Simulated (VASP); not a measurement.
# PbGeH2: results and run times by method

The system is a slab of composition PbGeH2. A run at the HSE06-D3(BJ) level (4 atoms, 6×6×1 k mesh) finished in 37 min in VASP, with 1 MPI rank on an AMD EPYC (Zen 5).

Cell: 4 atoms, edges of 4.524, 4.524 and 32.000 Å, angles of 90°, 90° and 120°. Single points with forces, stress and fields on a grid, computed with VASP 6.6.1. Settings: plane waves to 410 eV with PAW (Ge_d, H, Pb_d); no spin polarisation.
- PBE-D3(BJ) (12×12×1 mesh): 4.2 min with 1 MPI rank on an AMD EPYC 9R14 (Zen 4); no gap, largest force 0.017 eV/Å
- HSE06-D3(BJ) (6×6×1 mesh): 37 min with 1 MPI rank on an AMD EPYC (Zen 5); no gap, largest force 0.254 eV/Å

No ratio is drawn from the two times, since the runs differ in hardware and settings. The time of HSE06-D3(BJ) includes a first step with PBE, which took 91 s.

Each step of the HSE06-D3(BJ) run was launched with `mpirun -np 1 vasp_std > vasp.out`.

Times are wall-clock times, each measured once on a shared host, where other jobs can slow it. The results hold for the settings shown, and need not be converged.
